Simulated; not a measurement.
# ZrH: results and run times by method

The system is a crystal of composition ZrH. A run at the r²SCAN level (2 atoms, 20×20×20 k mesh) finished in 33 s, on 1 thread of an Intel Xeon Platinum 8259CL (Cascade Lake).

Starting cell: 4 atoms, space group I4mm, edges of 4.296 Å, angles of 118.8°, 118.8° and 92.1°, 14.26 Å³ per atom. Relaxation of cell and atoms, run with an electronic-structure code. Settings: plane waves to 420 eV with PAW; a 6×6×6 k mesh; no spin polarisation. PBE took 15 s on 1 thread of an Intel Xeon Platinum 8259CL (Cascade Lake). Result: relaxed volume 14.06 Å³/atom, no gap.

Another cell: 2 atoms, space group I4mm, edges of 3.424 Å, angles of 127.4°, 127.4° and 77.6°, 12.28 Å³ per atom. Single point with forces and stress, run with an electronic-structure code. Settings: plane waves to 500 eV with PAW; a 20×20×20 k mesh; no spin polarisation. r²SCAN took 33 s on 1 thread of an Intel Xeon Platinum 8259CL (Cascade Lake). Result: no gap, pressure −0.4 GPa.

The r²SCAN run was launched with `dft run input.yaml --threads 1 --pin off --max-ram 2560MiB --backend cpu --events-out ev --progress --plain --runs-dir out`.

Each time is the wall time of a single run on a shared host, where other jobs can slow it. The times of the program are those of a development build of December 2026. The results hold for the settings shown, and need not be converged.
